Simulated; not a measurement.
# COSSn at 2 levels of theory: results, times and hardware

COSSn (SMILES S=[C]1[O][Sn]1) has 4 atoms, and is taken here as neutral and with spin multiplicity 1. A run at the r²SCAN-D4/def2-SVP level (72 basis functions) needed 2.0 s, on 1 thread of an Arm Neoverse V1.

Neighbour distances: Sn–O 2.18 Å, Sn–C 2.20 Å, C–S 1.61 Å, C–O 1.29 Å. Single points, computed with an electronic-structure code. Hardware for each run: 1 thread of an Arm Neoverse V1.
- r²SCAN-D4 (def2-SVP, 72 functions; no search from other starts; core potential): 2.0 s; energy −725.57220 hartree
- HF (STO-3G, 46 functions): 0.88 s; energy −6467.61672 hartree

No ratio is drawn from the two times, since the runs differ in settings.

The r²SCAN-D4/def2-SVP run was launched with `dft run input.yaml --threads 1 --pin off --max-ram 2610MiB --events-out events.jsonl --progress --plain --runs-dir runs`.

Each time is the wall time of a single run on a shared host, where other jobs can slow it. The program was a development build of December 2026, and later builds may differ in speed. Unless noted, its times include a search for a lower state from other starts. The results hold for the settings shown, and need not be converged.
